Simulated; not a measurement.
# What PBE and r²SCAN cost for Au16C

The system is a supercell of composition Au16C. A run at the r²SCAN level (17 atoms, 3×3×3 k mesh) needed 8.8 s, on 8 threads of an AMD EPYC 9R45 (Zen 5).

Cell: 17 atoms, edges of 7.203 Å, angles of 109.5°, 16.92 Å³ per atom. Single points with forces, run with an electronic-structure code. Settings: no spin polarisation. Hardware for each run: 8 threads of an AMD EPYC 9R45 (Zen 5).

| Method | Basis | k mesh | Gap (eV) | Largest force (eV/Å) | Wall time |
| --- | --- | --- | --- | --- | --- |
| PBE | PAW (an earlier set), 420 eV | 6×6×6 | none | 0.094 | 34 s |
| r²SCAN | PAW (an earlier set), 500 eV | 3×3×3 | none | 0.142 | 8.8 s |

No ratio is drawn from the two times, since the runs differ in settings.

The r²SCAN run was launched with `dft run input.yaml --threads 8 --pin off --max-ram 18841MiB --backend cpu --events-out ev --progress --plain --runs-dir out`.

Each time is the wall time of a single run on a host shared with other jobs, which makes it rough. The times of the program are those of a development build of December 2026. Results belong to these settings; their convergence is not shown here.
